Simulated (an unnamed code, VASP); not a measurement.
# LuNiGa2: results and run times by method

The system is a periodic cell of composition LuNiGa2. A run at the r²SCAN level (24 atoms, 3×3×3 k mesh) took 25 s in the unnamed code, on 8 threads of an Intel Xeon Platinum 8259CL (Cascade Lake).

Cell: 24 atoms, space group Cmcm, edges of 7.655, 7.774 and 7.774 Å, angles of 77.2°, 65.6° and 65.6°, 15.95 Å³ per atom. Single point with forces and stress, computed with VASP 6.6.1. Settings: plane waves to 600 eV with PAW (Ga_d, Lu, Ni); a 3×3×3 k mesh; no spin polarisation; PBEsol with 1 MPI rank on an AMD EPYC (Zen 5). Result: no gap, pressure 0.0 GPa, largest force 0.016 eV/Å.

Another cell: 24 atoms, space group Cmcm, edges of 7.687, 7.820 and 7.820 Å, angles of 77.5°, 65.6° and 65.6°, 16.23 Å³ per atom. Single point with forces and stress, run with the unnamed code. Settings: plane waves to 500 eV with PAW; a 3×3×3 k mesh; no spin polarisation. r²SCAN took 25 s on 8 threads of an Intel Xeon Platinum 8259CL (Cascade Lake). Result: no gap, pressure −0.1 GPa, largest force 0.019 eV/Å.

The r²SCAN run was launched with `dft run input.yaml --threads 8 --pin off --max-ram 14336MiB --backend cpu --events-out ev --progress --plain --runs-dir out`.

Times are wall-clock times, each measured once on a host shared with other jobs, which makes it rough. The unnamed code was a development build of December 2026, and later builds may differ in speed. The results hold for the settings shown, and need not be converged.
